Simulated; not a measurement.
SnSiN2H7: results and run times by method

SnSiN2H7 has 11 atoms, and is taken here with a charge of +1 and with spin multiplicity 1. A run at the r²SCAN-D4/def2-SVP level (107 basis functions) took 1.1 s, on 2 threads of an Intel Xeon 6975P-C (Granite Rapids). Every run below took under ten seconds.

Neighbour distances include: Sn–Si 3.10 Å, Sn–N 2.09 to 2.43 Å, Si–N 1.74 to 1.84 Å, Si–H 1.46 Å. No bond of normal length joins SnSiN2H5, H and H, which come within 0.85 Å. Single points, run with an electronic-structure code. Each run used 2 threads of an Intel Xeon 6975P-C (Granite Rapids).

Method     Basis                     Energy (hartree)  HOMO–LUMO gap (eV)  Wall time  Notes
r²SCAN-D4  def2-SVP (107 functions)  −617.12024        3.47                1.1 s      no search from other starts; core potential
HF         STO-3G (53 functions)     −6360.34313       –                   0.34 s

No cost ratio is given, since the runs differ in settings.

The r²SCAN-D4/def2-SVP run was launched with:
    dft run input.yaml --threads 2 --pin off --max-ram 4350MiB --events-out events.jsonl --progress --plain --runs-dir runs

Times are wall-clock times, each measured once on a host shared with other jobs, which makes it rough. The times of the program are those of a development build of December 2026. Unless noted, its times include a search for a lower state from other starts. The results hold for the settings shown, and need not be converged.
